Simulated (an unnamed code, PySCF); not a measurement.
Timings for C9H7: CCSD(T) and more

C9H7 (SMILES C#Cc1ccccc[cH+]1) has 16 atoms, and is taken here with a charge of +1 and with spin multiplicity 1. A run at the CCSD(T)/def2-SVP level (161 basis functions) took 56 s in the unnamed code, on 4 threads of an Arm Neoverse V1.

Neighbour distances: C–C 1.20 to 1.41 Å, C–H 1.05 to 1.08 Å. NMR calculations, computed with PySCF 2.14.0 (with in-house routines). Settings: pcSseg-1 (188 functions); density fitting. Hardware for each run: 1 thread of an Arm Neoverse V1.

Method  Mean C shielding (ppm)  Mean H shielding (ppm)  HOMO–LUMO gap (eV)  Notes
BP86    33.9                    23.11                   2.83
PBE0    37.2                    22.94                   4.46                also field gradients and a triplet excitation

Another geometry was used too. Neighbour distances: C–C 1.21 to 1.42 Å, C–H 1.08 to 1.09 Å. Single points, run with the unnamed code. Hardware for each run: 4 threads of an Arm Neoverse V1.

Method   Basis                       Energy (hartree)  Correlation energy (hartree)  Wall time  Notes
MP2      def2-TZVPP (377 functions)  −346.05228        −1.37117                      20 s       9 frozen orbitals
CCSD(T)  def2-SVP (161 functions)    −345.54786        −1.24290                      56 s       9 frozen orbitals

No ratio is drawn from the two times, since the runs differ in settings.

Neighbour distances: C–C 1.20 to 1.41 Å, C–H 1.05 to 1.08 Å. Single point, run with the unnamed code. Settings: def2-SVP (161 functions); no search from other starts. r²SCAN-D4 took 2.5 s on 4 threads of an Arm Neoverse V1. Result: energy −346.35013 hartree.

The CCSD(T)/def2-SVP run was launched with:
    dft run input.yaml --threads 4 --pin off --max-ram 7830MiB --events-out events.jsonl --progress --plain --runs-dir runs

Each time is the wall time of a single run on a host shared with other jobs, which makes it rough. The times of the unnamed code are those of a development build of December 2026. Unless noted, its times include a search for a lower state from other starts. The results hold for the settings shown, and need not be converged.
